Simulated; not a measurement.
# The cost of calculations on Zn2O2

Zn2O2 has 4 atoms, and is taken here as neutral and with spin multiplicity 1. A run at the PBE0-D4/def2-TZVP level (158 basis functions) took 4.7 s, on 2 threads of an Arm Neoverse V1, building on an earlier run.

Neighbour distances: Zn–O 1.97 Å, O–O 1.61 Å. Single points, run with an electronic-structure code. Settings: def2-TZVP (158 functions); no search from other starts; started from an earlier run. Each run used 2 threads of an Arm Neoverse V1.

| Method | Energy (hartree) | HOMO–LUMO gap (eV) | Wall time | Notes |
| --- | --- | --- | --- | --- |
| BLYP-D4 | −3709.35586 | 0.98 | 2.9 s |  |
| PBE-D4 | −3708.49935 | 1.02 | 3.3 s | also forces |
| r²SCAN-D4 | −3709.06602 | 0.98 | 6.5 s |  |
| PBE0-D4 | −3708.49907 | 1.80 | 4.7 s |  |
| r²SCANh-D4 | −3709.01521 | 1.30 | 7.5 s |  |

No ratio to PBE-D4 is drawn for r²SCAN-D4, PBE0-D4 or r²SCANh-D4, since the runs differ in settings.

The PBE0-D4 run was launched with `dft run in.yaml --threads 2 --pin off --events-out ev --progress --plain --max-ram 4352MiB`.

Each time is the wall time of a single run on a host shared with other jobs, which makes it rough. The times of the program are those of a development build of December 2026. Results belong to these settings; their convergence is not shown here.
